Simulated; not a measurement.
How long does CCSD(T) take for C2H7NOSn?

C2H7NOSn (SMILES C[O][SnH2][CH]=N) has 12 atoms, and is taken here as neutral and with spin multiplicity 1. A run at the CCSD(T)/def2-TZVPP level (272 basis functions) took 10 min, on 4 threads of an AMD EPYC.

Neighbour distances include: Sn–O 1.97 Å, Sn–C 2.16 Å, C–O 1.40 Å, C–N 1.26 Å. Single points, run with an electronic-structure code. Settings: core potential. Each one ran with 4 threads of an AMD EPYC.

Method     Basis                       Energy (hartree)  Correlation energy (hartree)  HOMO–LUMO gap (eV)  Dipole (D)  Wall time  Notes
PBE-D4     def2-TZVPP (272 functions)  −424.48614        –                             3.75                2.32        7.0 s      also forces
r²SCAN-D4  def2-TZVPP (272 functions)  −424.70120        –                             4.19                2.46        9.0 s      also forces
B3LYP-D4   def2-TZVPP (272 functions)  −424.83190        –                             5.70                2.64        12 s       also forces
PBE0-D4    def2-TZVPP (272 functions)  −424.50349        –                             6.15                –           7.5 s
ωB97X-V    def2-TZVPP (272 functions)  −424.65214        –                             10.48               –           15 s
B2PLYP     def2-TZVPP (272 functions)  −424.36093        –                             –                   –           13 s       8 frozen orbitals
MP2        def2-QZVPP (520 functions)  −423.89641        −1.37581                      –                   –           56 s       8 frozen orbitals
CCSD(T)    def2-TZVPP (272 functions)  −423.68911        −1.18062                      –                   –           10 min     8 frozen orbitals

With matching settings and hardware, r²SCAN-D4/def2-TZVPP took about 1.3 times as long as PBE-D4/def2-TZVPP, and B3LYP-D4/def2-TZVPP about 1.7 times. No ratio to PBE-D4/def2-TZVPP is drawn for the other higher levels, since the runs differ in settings.

The CCSD(T)/def2-TZVPP run was launched with:
    dft run in.yaml --threads 4 --pin off --events-out ev --progress --plain --max-ram 10444MiB

Each time is the wall time of a single run on a shared host, where other jobs can slow it. The program was a development build of December 2026, and later builds may differ in speed. Unless noted, its times include a search for a lower state from other starts. The results hold for the settings shown, and need not be converged.
